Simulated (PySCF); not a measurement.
# What KT3 and PBE0 cost for C7H9OPS

C7H9OPS (SMILES CSc1ocpc1C1CC1) has 19 atoms, and is taken here as neutral and with spin multiplicity 1. An NMR calculation at the PBE0/pcSseg-1 level (229 basis functions) needed 45 s in PySCF, on 1 thread of an Arm Neoverse V1. Every run below took under five minutes.

Neighbour distances include: C–S 1.75 to 1.81 Å, C–P 1.71 to 1.80 Å, C–O 1.34 to 1.36 Å, C–C 1.37 to 1.51 Å. NMR calculations, run with PySCF 2.14.0 (with in-house routines). Settings: pcSseg-1 (229 functions); density fitting. Hardware for each run: 1 thread of an Arm Neoverse V1.
- KT3: 68 s; mean C shielding 106.0 ppm, mean H shielding 28.96 ppm, HOMO–LUMO gap 3.63 eV
- PBE0 (continuum solvent, tetrahydrofuran): 45 s; mean C shielding 102.5 ppm, mean H shielding 28.75 ppm, HOMO–LUMO gap 5.44 eV

No cost ratio is given, since the runs differ in settings.

Each time is the wall time of a single run on a shared host, where other jobs can slow it. Results belong to these settings; their convergence is not shown here.
